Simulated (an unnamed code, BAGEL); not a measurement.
What r²SCAN and B3LYP cost for C3H4F

C3H4F has 8 atoms, and is taken here with a charge of +1 and with spin multiplicity 1. A run at the B3LYP/cc-pVDZ level (76 basis functions) took 8.7 s in BAGEL, on 1 thread of an Intel Xeon Platinum 8488C (Sapphire Rapids). Every run below took under ten seconds.

Neighbour distances: C–F 1.40 Å, C–C 1.29 to 1.45 Å, C–H 1.08 to 1.10 Å. Single points, run with BAGEL 1.2.2. Settings: cc-pVDZ (76 functions); density fitting with qzvpp-jkfit. Each one ran with 1 thread of an Intel Xeon Platinum 8488C (Sapphire Rapids).

Method  Energy (hartree)  HOMO–LUMO gap (eV)  Wall time
HF      −214.95199        11.16               1.3 s
B3LYP   −216.12105        3.09                8.7 s
PBE0    −215.87910        3.55                8.4 s

No ratio to HF is drawn for B3LYP or PBE0, because of a very short run.

Another geometry was used too. Neighbour distances: C–F 1.35 Å, C–C 1.26 to 1.40 Å, C–H 1.09 to 1.11 Å. Single point, computed with the unnamed code. Settings: def2-SVP (76 functions); no search from other starts. r²SCAN-D4 took 3.3 s on 2 threads of an AMD EPYC (Zen 3). Result: energy −215.87224 hartree.

The B3LYP/cc-pVDZ run was launched with:
    BAGEL_NUM_THREADS=1 BAGEL input.json > input.out

Each time is the wall time of a single run on a host shared with other jobs, which makes it rough. The unnamed code was a development build of December 2026, and later builds may differ in speed. The results hold for the settings shown, and need not be converged.
